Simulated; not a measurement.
# The cost of calculations on LaGa63O96

The system is a supercell of composition LaGa63O96 with a charge of +1 per cell. A run at the r²SCAN level (160 atoms, 1×1×1 k mesh) needed 6.3 s, on one NVIDIA H100 GPU and 4 threads of an AMD EPYC 7R13 (Zen 3). Every run below took under ten seconds.

Cell: 160 atoms, edges of 12.456, 12.333 and 11.754 Å, angles of 90°, 103.7° and 90°, 10.96 Å³ per atom. Single points with forces, run with an electronic-structure code. Settings: a 1×1×1 k mesh; spin-polarised; total moment held. Each run used one NVIDIA H100 GPU and 4 threads of an AMD EPYC 7R13 (Zen 3).
- PBE (plane waves to 420 eV with PAW (an earlier set); started from an earlier run): 4.0 s; no gap, largest force 0.025 eV/Å, net moment 1.00 μB
- r²SCAN (plane waves to 500 eV with PAW (an earlier set)): 6.3 s; no gap, largest force 0.375 eV/Å, net moment 1.00 μB

No ratio is drawn from the two times, since the runs differ in settings.

Times are wall-clock times, each measured once on a shared host, where other jobs can slow it. Other jobs may have used the GPU too. The times of the program are those of a development build of December 2026. With spin, its times can include a search for a lower state. The 1×1×1 mesh is coarse, and a denser one would cost more. The results hold for the settings shown, and need not be converged.
